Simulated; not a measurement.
# SrMg4 at 2 levels of theory: results, times and hardware

The system is a crystal of composition SrMg4. A run at the r²SCAN level (5 atoms, 10×10×10 k mesh) took 45 s, on 1 thread of an Arm Neoverse V2. Every run below took under five minutes.

Cell: 5 atoms, space group I4/mmm, edges of 7.609 Å, angles of 144.2°, 144.2° and 51.6°, 30.02 Å³ per atom. Single points with forces and stress, computed with an electronic-structure code. Settings: a 10×10×10 k mesh; no spin polarisation. Hardware for each run: 1 thread of an Arm Neoverse V2.

| Method | Basis | Gap (eV) | Pressure (GPa) | Largest force (eV/Å) | Wall time | Notes |
| --- | --- | --- | --- | --- | --- | --- |
| PBE | PAW, 420 eV | none | 0.0 | 0.001 | 1.7 min | also bands on a path, DOS, Bader charges, populations and fields on a grid |
| r²SCAN | PAW, 500 eV | none | −0.1 | 0.021 | 45 s |  |

No cost ratio is given, since the runs differ in settings.

The r²SCAN run was launched with `dft run input.yaml --threads 1 --pin off --max-ram 2560MiB --backend cpu --events-out ev --progress --plain --runs-dir out`.

Each time is the wall time of a single run on a host shared with other jobs, which makes it rough. The times of the program are those of a development build of December 2026. The results hold for the settings shown, and need not be converged.
